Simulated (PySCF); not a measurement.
# Timings for C3H12OSeSi2: BLYP and B3LYP

C3H12OSeSi2 (SMILES CC(C)[SiH2]O[SiH2][SeH]) has 19 atoms, and is taken here as neutral and with spin multiplicity 1. A run at the B3LYP/def2-SVP level (184 basis functions) needed 26 s in PySCF, on 1 thread of an Arm Neoverse N1. Every run below took under a minute.

Neighbour distances include: Si–Se 2.28 Å, Si–O 1.60 to 1.63 Å, Si–C 1.91 Å, C–C 1.53 Å. Single points, run with PySCF 2.14.0 (with in-house routines). Settings: def2-SVP (184 functions); density fitting. Each one ran with 1 thread of an Arm Neoverse N1.
- BLYP: 45 s; energy −3176.68873 hartree, HOMO–LUMO gap 4.84 eV, dipole 0.43 D
- B3LYP: 26 s; energy −3176.86121 hartree, HOMO–LUMO gap 6.49 eV, dipole 0.48 D

At the same numerical settings on the same kind of machine, B3LYP took about 0.57 times as long as BLYP. A ratio under one can come from fewer iterations or a quieter host.

Times are wall-clock times, each measured once on a shared host, where other jobs can slow it. Results belong to these settings; their convergence is not shown here.
